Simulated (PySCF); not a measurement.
# What BLYP and PBE0 cost for C2H10GeOSi2

C2H10GeOSi2 (SMILES [GeH3][O]C1[SiH2]C[SiH2]1) has 16 atoms, and is taken here as neutral and with spin multiplicity 1. An NMR calculation at the PBE0/pcSseg-1 level (190 basis functions) took 52 s in PySCF, on 1 thread of an Arm Neoverse N1. Every run below took under a minute.

Neighbour distances include: Ge–O 1.73 Å, Si–C 1.92 to 1.93 Å, C–O 1.43 Å, Ge–H 1.49 to 1.51 Å. NMR calculations with field gradients, run with PySCF 2.14.0 (with in-house routines). Settings: density fitting.

| Method | Basis | Mean C shielding (ppm) | Mean H shielding (ppm) | HOMO–LUMO gap (eV) | Wall time | Hardware | Notes |
| --- | --- | --- | --- | --- | --- | --- | --- |
| BLYP | pcSseg-0 (98 functions) | 157.3 | 29.25 | 4.47 | 28 s | 1 thread, Arm Neoverse N1 | also a triplet excitation |
| PBE0 | pcSseg-1 (190 functions) | 158.3 | 27.79 | 6.59 | 52 s | 1 thread, Arm Neoverse N1 |  |
| mPW1PW91 | pcSseg-1 (190 functions) | 157.4 | 27.87 | 6.65 | 25 s | 1 thread, Arm Neoverse V1 |  |

No ratio to BLYP/pcSseg-0 is drawn for PBE0/pcSseg-1 or mPW1PW91/pcSseg-1, since the runs differ in hardware or settings.

Times are wall-clock times, each measured once on a shared host, where other jobs can slow it. The results hold for the settings shown, and need not be converged.
